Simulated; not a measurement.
# How long does CCSD(T) take for B3N4H6F?

B3N4H6F (SMILES NN1BNBNB1F) has 14 atoms, and is taken here as neutral and with spin multiplicity 1. A run at the CCSD(T)/def2-SVP level (142 basis functions) took 63 s, on 2 threads of an Arm Neoverse V2.

Neighbour distances include: B–F 1.35 Å, N–N 1.43 Å, B–N 1.42 to 1.43 Å, N–H 1.01 to 1.02 Å. Single points, computed with an electronic-structure code. Each run used 2 threads of an Arm Neoverse V2.

| Method | Basis | Energy (hartree) | Correlation energy (hartree) | Wall time | Notes |
| --- | --- | --- | --- | --- | --- |
| MP2 | def2-TZVPP (332 functions) | −396.58216 | −1.35114 | 15 s | 8 frozen orbitals |
| CCSD(T) | def2-SVP (142 functions) | −395.93737 | −1.16404 | 63 s | 8 frozen orbitals |

No cost ratio is given, since the runs differ in settings.

Another geometry was used too. Neighbour distances include: B–F 1.35 Å, N–N 1.43 Å, B–N 1.41 to 1.42 Å, N–H 1.01 to 1.02 Å. Single point, run with an electronic-structure code. Settings: def2-SVP (142 functions); no search from other starts. r²SCAN-D4 took 3.6 s on 2 threads of an Arm Neoverse V2. Result: energy −396.77703 hartree, HOMO–LUMO gap 4.86 eV.

The CCSD(T)/def2-SVP run was launched with `dft run input.yaml --threads 2 --pin off --max-ram 5220MiB --events-out events.jsonl --progress --plain --runs-dir runs`.

Each time is the wall time of a single run on a shared host, where other jobs can slow it. The times of the program are those of a development build of December 2026. Unless noted, its times include a search for a lower state from other starts. Results belong to these settings; their convergence is not shown here.
